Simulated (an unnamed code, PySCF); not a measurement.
# What PBE and CCSD(T) cost for C3H11NSi

C3H11NSi has 16 atoms, and is taken here as neutral and with spin multiplicity 1. A run at the CCSD(T)/def2-TZVPP level (320 basis functions) finished in 6.5 s in the unnamed code, on one NVIDIA H100 GPU and 4 threads of an AMD EPYC 7R13 (Zen 3).

Neighbour distances: Si–N 1.73 Å, Si–C 1.87 to 1.88 Å, N–H 1.01 Å, C–H 1.09 Å. The geometry need not be a minimum. Single points, computed with the unnamed code. Each run used one NVIDIA H100 GPU and 4 threads of an AMD EPYC 7R13 (Zen 3).

| Method | Basis | Energy (hartree) | Correlation energy (hartree) | HOMO–LUMO gap (eV) | Wall time | Notes |
| --- | --- | --- | --- | --- | --- | --- |
| LDA | def2-TZVPP (320 functions) | −462.55603 | – | – | 3.7 s |  |
| PBE-D4 | def2-TZVPP (320 functions) | −464.94815 | – | – | 3.6 s |  |
| B97M-V | def2-TZVPP (320 functions) | −465.25960 | – | – | 3.1 s |  |
| r²SCAN-D4 | def2-TZVPP (320 functions) | −465.20612 | – | – | 6.0 s |  |
| B3LYP-D4 | def2-TZVPP (320 functions) | −465.38868 | – | – | 5.5 s |  |
| PBE0-D4 | def2-TZVPP (320 functions) | −465.00836 | – | 7.76 | 3.8 s |  |
| ωB97M-V | def2-TZVPP (320 functions) | −465.21392 | – | – | 4.9 s |  |
| B2PLYP | def2-TZVPP (320 functions) | −465.05162 | – | – | 3.9 s | 9 frozen orbitals |
| MP2 | def2-QZVPP (628 functions) | −464.49944 | −0.93969 | – | 7.0 s | 9 frozen orbitals |
| RPA@PBE | def2-TZVPP (320 functions) | −464.98775 | −1.49660 | – | 6.0 s | 9 frozen orbitals |
| CCSD(T) | def2-TZVPP (320 functions) | −464.51720 | −0.97532 | – | 6.5 s | 9 frozen orbitals |

No ratio to PBE-D4/def2-TZVPP is drawn for the higher levels, because of different settings or a GPU on a shared host.

Neighbour distances: Si–N 1.73 Å, Si–C 1.87 to 1.88 Å, N–H 1.01 Å, C–H 1.09 Å. Single points, computed with PySCF 2.14.0. Settings: density fitting. Hardware for each run: 2 threads of an Intel Xeon Platinum 8488C (Sapphire Rapids).

| Method | Basis | Energy (hartree) | Correlation energy (hartree) | HOMO–LUMO gap (eV) | Dipole (D) | Notes |
| --- | --- | --- | --- | --- | --- | --- |
| PBE-D4 | def2-TZVPP (320 functions) | −464.94831 | – | 5.58 | 0.74 |  |
| r²SCAN-D4 | def2-TZVPP (320 functions) | −465.20624 | – | 6.64 | 0.76 |  |
| B3LYP-D4 | def2-TZVPP (320 functions) | −465.38881 | – | 7.20 | 0.77 |  |
| B2PLYP | def2-TZVPP (320 functions) | −465.05161 | – | – | – | 9 frozen orbitals |
| MP2 | def2-TZVPP (320 functions) | −464.42271 | −0.88089 | – | – | 9 frozen orbitals |
| CCSD(T) | def2-SVP (129 functions) | −464.03452 | −0.80029 | – | – | 9 frozen orbitals |

The CCSD(T)/def2-TZVPP run was launched with `dft run in.yaml --threads 4 --pin off --events-out ev --progress --plain --max-ram 66560MiB --backend cuda --devices 0, --max-vram 37GiB`.

Each time is the wall time of a single run on a shared host, where other jobs can slow it. Other jobs may have used the GPU too. The times of the unnamed code are those of a development build of December 2026. Unless noted, its times include a search for a lower state from other starts. Results belong to these settings; their convergence is not shown here.
